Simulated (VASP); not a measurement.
# What PBE and r²SCAN cost for HoTaO4

The system is a crystal of composition HoTaO4. A run at the r²SCAN+U level (6 atoms, 7×7×5 k mesh) needed 16 min in VASP, with 1 MPI rank on an Intel Xeon 6975P-C (Granite Rapids).

Cell: 6 atoms, space group P4/mmm, edges of 3.591, 3.591 and 5.258 Å, angles of 90°, 11.30 Å³ per atom. Single points with forces, stress, populations and fields on a grid, run with VASP 6.6.1. Settings: a 7×7×5 k mesh; spin-polarised.

| Method | Basis | Gap (eV) | Pressure (GPa) | Largest force (eV/Å) | Net moment (μB) | Wall time | Hardware | Notes |
| --- | --- | --- | --- | --- | --- | --- | --- | --- |
| PBE | PAW (Ho, O, Ta_pv), 600 eV | 0.73 | 0.6 | 0.185 | 4.00 | 10 min | 1 MPI rank, Intel Xeon Platinum 8375C (Ice Lake) |  |
| r²SCAN+U | PAW (Ho, O, Ta_pv), 800 eV | 2.04 | −2.9 | 0.189 | 4.00 | 16 min | 1 MPI rank, Intel Xeon 6975P-C (Granite Rapids) | U = 1 eV on Ho, 1 eV on Ta |

No cost ratio is given, since the runs differ in hardware and settings. The time of r²SCAN+U includes a first step with PBE, which took 9.7 min.

Each step of the r²SCAN+U run was launched with `mpirun -np 1 vasp_std > vasp.out`.

Times are wall-clock times, each measured once on a shared host, where other jobs can slow it. Gaps are read on the k mesh, which can miss the band edges. Some runs may not have reached the lowest state. The results hold for the settings shown, and need not be converged.
